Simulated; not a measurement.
CrO4 at 7 levels of theory: results, times and hardware

CrO4 has 5 atoms, and is taken here as neutral and with spin multiplicity 3, which need not be its ground state. A run at the PBE0-D4/def2-SVPD level (126 basis functions) needed 19 s, on 4 threads of an Arm Neoverse N1.

Neighbour distances: Cr–O 1.58 to 1.69 Å. Single points, run with an electronic-structure code. Settings: unrestricted. Hardware for each run: 4 threads of an Arm Neoverse N1.

Method     Basis                      Energy (hartree)  Wall time  Notes
LDA        def2-TZVPPD                −1341.13890       16 s
PBE-D4     def2-TZVPPD                −1344.97292       33 s
r²SCAN-D4  def2-TZVPPD                −1345.30377       71 s
B3LYP-D4   def2-TZVPPD                −1345.43755       41 s
PBE0-D4    def2-SVPD (126 functions)  −1344.36166       19 s
ωB97M-V    def2-TZVPPD                −1345.22282       2.3 min
B2PLYP     def2-TZVPPD                −1345.06696       3.2 min    9 frozen orbitals

No ratio to PBE-D4/def2-TZVPPD is drawn for the higher levels, because of different settings or searches for a lower state. ⟨S²⟩ of the unrestricted determinant reaches 2.73, against 2.00 for a pure spin state.

The PBE0-D4/def2-SVPD run was launched with:
    dft run input.yaml --threads 4 --pin off --max-ram 10240MiB --backend cpu --events-out ev --progress --plain --runs-dir out

Times are wall-clock times, each measured once on a shared host, where other jobs can slow it. The times of the program are those of a development build of December 2026. Unless noted, its times include a search for a lower state from other starts. The results hold for the settings shown, and need not be converged.
